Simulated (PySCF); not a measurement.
# What HCTH407 and PBE0 cost for C8H6N2

C8H6N2 (SMILES C=Nc1cccc(C#N)c1) has 16 atoms, and is taken here as neutral and with spin multiplicity 1. An NMR calculation at the PBE0/pcSseg-1 level (200 basis functions) needed 38 s in PySCF, on 1 thread of an Arm Neoverse V1.

Neighbour distances: C–N 1.15 to 1.38 Å, C–C 1.38 to 1.41 Å, C–H 1.08 to 1.09 Å. NMR calculations with field gradients, run with PySCF 2.14.0 (with in-house routines). Settings: density fitting. Each run used 1 thread of an Arm Neoverse V1.

| Method | Basis | Mean C shielding (ppm) | Mean H shielding (ppm) | HOMO–LUMO gap (eV) | Wall time | Notes |
| --- | --- | --- | --- | --- | --- | --- |
| HCTH407 | IGLO-II (256 functions) | 57.0 | 24.75 | 3.46 | 59 s | also a triplet excitation |
| PBE0 | pcSseg-1 (200 functions) | 51.0 | 24.14 | 5.48 | 38 s | also fields on a grid |

No ratio is drawn from the two times, since the runs differ in settings.

Each time is the wall time of a single run on a host shared with other jobs, which makes it rough. Results belong to these settings; their convergence is not shown here.
